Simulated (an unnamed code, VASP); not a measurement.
# How long does CAM-B3LYP take for HfIr?

The system is a crystal of composition HfIr. A run at the CAM-B3LYP level (2 atoms, 5×5×5 k mesh) needed 33 s in the unnamed code, on 2 threads of an Arm Neoverse V1.

Cell: 2 atoms, space group Pm-3m, edges of 3.262 Å, angles of 90°, 17.36 Å³ per atom. Single points with forces, stress and fields on a grid, computed with the unnamed code. Settings: no spin polarisation.

| Method | Basis | k mesh | Gap (eV) | Pressure (GPa) | Wall time | Hardware |
| --- | --- | --- | --- | --- | --- | --- |
| PBE | PAW, 420 eV | 8×8×8 | none | 4.4 | 1.7 s | 2 threads, Intel Xeon at 2.7 GHz |
| r²SCAN | PAW, 500 eV | 14×14×14 | none | 1.1 | 11 s | 1 thread, Intel Xeon at 2.6 GHz (Ice Lake) |
| CAM-B3LYP | norm-conserving potentials, 925 eV | 5×5×5 | none | 3.7 | 33 s | 2 threads, Arm Neoverse V1 |

No ratio to PBE is drawn for r²SCAN or CAM-B3LYP, since the runs differ in hardware and settings.

Starting cell: 2 atoms, space group Pm-3m, edges of 3.197 Å, angles of 90°, 16.34 Å³ per atom. Relaxations of cell and atoms, computed with VASP 6.6.1. Settings: a 6×6×6 k mesh; no spin polarisation.

| Method | Basis | Relaxed volume (Å³/atom) | Gap (eV) |
| --- | --- | --- | --- |
| PBE | PAW (Hf_pv, Ir), 500 eV | 17.71 | none |
| r²SCAN | PAW (Hf_pv, Ir), 550 eV | 17.42 | none |

The CAM-B3LYP run was launched with `dft run input.yaml --threads 2 --pin off --max-ram 5120MiB --backend cpu --events-out ev --progress --plain --runs-dir out`.

Times are wall-clock times, each measured once on a host shared with other jobs, which makes it rough. The unnamed code was a development build of December 2026, and later builds may differ in speed. The results hold for the settings shown, and need not be converged.
